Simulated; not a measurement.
# CHBrISi at 3 levels of theory: results, times and hardware

CHBrISi (SMILES [CH]=[Si](Br)I) has 5 atoms, and is taken here as neutral and with spin multiplicity 2. A run at the CCSD(T)/def2-SVP level (95 basis functions) finished in 33 s, on 2 threads of an Intel Xeon at 2.7 GHz. Every run below took under a minute.

Neighbour distances: Si–I 2.41 Å, Si–Br 2.20 Å, Si–C 1.66 Å, C–H 1.08 Å. Single points, run with an electronic-structure code. Settings: unrestricted; core potential. Hardware for each run: 2 threads of an Intel Xeon at 2.7 GHz.

| Method | Basis | Energy (hartree) | Correlation energy (hartree) | Wall time | Notes |
| --- | --- | --- | --- | --- | --- |
| MP2 | def2-TZVPP (185 functions) | −3197.45323 | −0.99617 | 17 s | 19 frozen orbitals |
| CCSD(T) | def2-SVP (95 functions) | −3196.56088 | −0.58014 | 33 s | 19 frozen orbitals |

No ratio is drawn from the two times, since the runs differ in settings. ⟨S²⟩ of the unrestricted determinant reaches 1.06, against 0.75 for a pure spin state.

Another geometry was used too. Neighbour distances: Si–I 2.46 Å, Si–Br 2.25 Å, Si–C 1.76 Å, C–H 1.09 Å. Single point, run with an electronic-structure code. Settings: def2-SVP (95 functions); unrestricted; no search from other starts; core potential. r²SCAN-D4 took 3.6 s on 2 threads of an Intel Xeon at 2.7 GHz. Result: energy −3199.62851 hartree.

The CCSD(T)/def2-SVP run was launched with `dft run input.yaml --threads 2 --pin off --max-ram 4350MiB --events-out events.jsonl --progress --plain --runs-dir runs`.

Each time is the wall time of a single run on a shared host, where other jobs can slow it. The program was a development build of December 2026, and later builds may differ in speed. Unless noted, its times include a search for a lower state from other starts. The results hold for the settings shown, and need not be converged.
